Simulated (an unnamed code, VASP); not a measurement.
# The cost of calculations on MgCdS2

The system is a crystal of composition MgCdS2. A run at the G₀W₀@PBE level (4 atoms, 4×4×4 k mesh) finished in 13 min in the unnamed code, on 2 threads of an Arm Neoverse V1.

Cell: 4 atoms, space group R-3m, edges of 6.542 Å, angles of 33.5°, 19.02 Å³ per atom. Single points, computed with the unnamed code. Settings: no spin polarisation.

| Method | Basis | k mesh | Gap (eV) | Pressure (GPa) | Largest force (eV/Å) | Wall time | Hardware | Notes |
| --- | --- | --- | --- | --- | --- | --- | --- | --- |
| PBE | PAW, 420 eV | 8×8×8 | 1.41 | 1.4 | 0.048 | 4.3 s | 2 threads, Arm Neoverse V1 | also forces, stress and bands on a path |
| r²SCAN | PAW, 500 eV | 6×6×6 | 1.96 | 0.0 | 0.003 | 5.3 s | 2 threads, Arm Neoverse V1 | also forces and stress |
| HSE06 | PAW, 420 eV | 4×4×4 | 2.42 | −0.1 | 0.032 | 23 s | 4 threads, Arm Neoverse N1 | also forces and stress |
| G₀W₀@HSE06 | PAW, 420 eV | 4×4×4 | 2.88 | – | – | 6.6 min | 2 threads, Arm Neoverse V1 | 286 empty bands; screening to 140 eV; contour deformation |
| G₀W₀@LDA | PAW, 420 eV | 4×4×4 | 2.28 | – | – | 3.5 min | 2 threads, Arm Neoverse V1 | 286 empty bands; screening to 140 eV; contour deformation |
| G₀W₀@PBE | PAW, 420 eV | 4×4×4 | 2.42 | – | – | 13 min | 2 threads, Arm Neoverse V1 | 525 empty bands; screening to 210 eV; contour deformation |

No ratio to PBE is drawn for the higher levels, since the runs differ in hardware or settings. The 2.88 eV of G₀W₀@HSE06 is a quasiparticle gap; its starting point has 2.42 eV.

The cell is the same as above. Single points, computed with VASP 6.6.1. Settings: a 4×4×4 k mesh; no spin polarisation. Hardware for each run: 1 MPI rank on an AMD EPYC (Zen 5).

| Method | Basis | Gap (eV) | Pressure (GPa) | Largest force (eV/Å) | Notes |
| --- | --- | --- | --- | --- | --- |
| PBE | PAW (Cd, Mg, S), 600 eV | 1.38 | 1.7 | 0.126 | also forces and stress |
| r²SCAN | PAW (Cd, Mg, S), 660 eV | 1.93 | 0.2 | 0.090 | also forces and stress |
| G₀W₀@PBE | PAW (Cd_GW, Mg_GW, S_GW), 500 eV | 2.39 | – | – | 299 bands; screening to 140 eV; PRECFOCK = Fast |

The 2.39 eV of G₀W₀@PBE is a quasiparticle gap; its starting point has 1.39 eV. r²SCAN includes a first step with PBE.

Starting cell: 4 atoms, space group R-3m, edges of 6.579 Å, angles of 33.6°, 19.38 Å³ per atom. Relaxation of cell and atoms, computed with VASP 6.6.1. Settings: plane waves to 660 eV with PAW (Cd, Mg, S); an 8×8×8 k mesh; no spin polarisation; r²SCAN with 1 MPI rank on an AMD EPYC (Zen 5). Result: relaxed volume 19.02 Å³/atom, gap 1.93 eV.

r²SCAN includes a first relaxation with PBE.

The G₀W₀@PBE (unnamed code) run was launched with `dft run input.yaml --threads 2 --pin off --max-ram 3686MiB --backend cpu --events-out ev --progress --plain --runs-dir out`.

Times are wall-clock times, each measured once on a shared host, where other jobs can slow it. The unnamed code was a development build of December 2026, and later builds may differ in speed. Gaps are read on the k mesh, which can miss the band edges. The results hold for the settings shown, and need not be converged.
